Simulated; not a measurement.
# Timings for MoSn2: PBE and r²SCAN

The system is a crystal of composition MoSn2. A run at the r²SCAN level (3 atoms, 14×14×14 k mesh) finished in 1.7 min, on 1 thread of an AMD EPYC (Zen 3). Every run below took under five minutes.

Cell: 3 atoms, space group I4/mmm, edges of 5.245 Å, angles of 139.7°, 139.7° and 58.2°, 19.89 Å³ per atom. Single points with forces and stress, run with an electronic-structure code. Settings: a 14×14×14 k mesh; no spin polarisation. Each run used 1 thread of an AMD EPYC (Zen 3).

| Method | Basis | Gap (eV) | Pressure (GPa) | Largest force (eV/Å) | Wall time | Notes |
| --- | --- | --- | --- | --- | --- | --- |
| PBE | PAW, 420 eV | none | 0.0 | 0.005 | 3.2 min | also bands on a path, DOS, Bader charges, populations and fields on a grid |
| r²SCAN | PAW, 500 eV | none | −2.9 | 0.075 | 1.7 min |  |

No cost ratio is given, since the runs differ in settings.

Starting cell: 3 atoms, space group I4/mmm, edges of 5.182 Å, angles of 139.4°, 139.4° and 58.7°, 19.44 Å³ per atom. Relaxation of cell and atoms, computed with an electronic-structure code. Settings: plane waves to 500 eV with PAW; a 16×16×16 k mesh; no spin polarisation. r²SCAN took 3.8 min on 1 thread of an Intel Xeon at 2.7 GHz. Result: relaxed volume 19.45 Å³/atom, no gap.

The r²SCAN (single point) run was launched with `dft run input.yaml --threads 1 --pin off --max-ram 2560MiB --backend cpu --events-out ev --progress --plain --runs-dir out`.

Times are wall-clock times, each measured once on a host shared with other jobs, which makes it rough. The times of the program are those of a development build of December 2026. The results hold for the settings shown, and need not be converged.
